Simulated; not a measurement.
C5H10O at 8 levels of theory: results, times and hardware

C5H10O has 16 atoms, and is taken here with a charge of +1 and with spin multiplicity 2. A run at the CCSD(T)/def2-TZVPP level (326 basis functions) needed 30 s, on one NVIDIA H100 GPU and 2 threads of an AMD EPYC 7R13 (Zen 3). Every run below took under a minute.

Neighbour distances: C–O 1.34 to 1.43 Å, C–C 1.33 to 1.52 Å, C–H 1.08 to 1.10 Å. Single points, computed with an electronic-structure code. Settings: unrestricted. Hardware for each run: one NVIDIA H100 GPU and 2 threads of an AMD EPYC 7R13 (Zen 3).

Method     Basis                       Energy (hartree)  Correlation energy (hartree)  Wall time  Notes
PBE-D4     def2-TZVPP (326 functions)  −271.19231        –                             5.0 s
r²SCAN-D4  def2-TZVPP (326 functions)  −271.38119        –                             4.5 s
B3LYP-D4   def2-TZVPP (326 functions)  −271.56138        –                             3.0 s
PBE0-D4    def2-TZVPP (326 functions)  −271.21836        –                             3.9 s
ωB97M-V    def2-TZVPP (326 functions)  −271.40010        –                             7.0 s
B2PLYP     def2-TZVPP (326 functions)  −271.29575        –                             6.5 s      6 frozen orbitals
MP2        def2-QZVPP (642 functions)  −270.94346        −1.11079                      11 s       6 frozen orbitals
CCSD(T)    def2-TZVPP (326 functions)  −270.96412        −1.14402                      30 s       6 frozen orbitals

No ratio to PBE-D4/def2-TZVPP is drawn for the higher levels, because of different settings or searches for a lower state.

The CCSD(T)/def2-TZVPP run was launched with:
    dft run in.yaml --threads 2 --pin off --events-out ev --progress --plain --max-ram 22528MiB --backend cuda --devices 0, --max-vram 18GiB

Each time is the wall time of a single run on a host shared with other jobs, which makes it rough. Other jobs may have used the GPU too. The times of the program are those of a development build of December 2026. Unless noted, its times include a search for a lower state from other starts. The results hold for the settings shown, and need not be converged.
